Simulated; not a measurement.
# Ga3AlO6: results and run times by method

The system is a periodic cell of composition Ga3AlO6. A run at the r²SCAN level (10 atoms, 10×6×4 k mesh) took 1.9 min, on 4 threads of an Intel Xeon 6975P-C (Granite Rapids). Every run below took under five minutes.

Cell: 10 atoms, space group P1, edges of 3.054, 4.955 and 8.028 Å, angles of 78.9°, 86.8° and 83.2°, 11.83 Å³ per atom. Single points with forces and stress, run with an electronic-structure code. Settings: no spin polarisation. Each one ran with 4 threads of an Intel Xeon 6975P-C (Granite Rapids).

| Method | Basis | k mesh | Gap (eV) | Pressure (GPa) | Largest force (eV/Å) | Wall time | Notes |
| --- | --- | --- | --- | --- | --- | --- | --- |
| PBE | PAW, 420 eV | 6×4×2 | 2.44 | 0.0 | 0.007 | 2.0 s |  |
| r²SCAN | PAW, 500 eV | 10×6×4 | 3.04 | −6.7 | 0.395 | 1.9 min | also bands on a path, DOS, Bader charges, populations and fields on a grid |

No ratio is drawn from the two times, since the runs differ in settings.

The r²SCAN run was launched with `dft run input.yaml --threads 4 --pin off --max-ram 8192MiB --backend cpu --events-out ev --progress --plain --runs-dir out`.

Times are wall-clock times, each measured once on a host shared with other jobs, which makes it rough. The times of the program are those of a development build of December 2026. Gaps are read on the k mesh, which can miss the band edges. The results hold for the settings shown, and need not be converged.
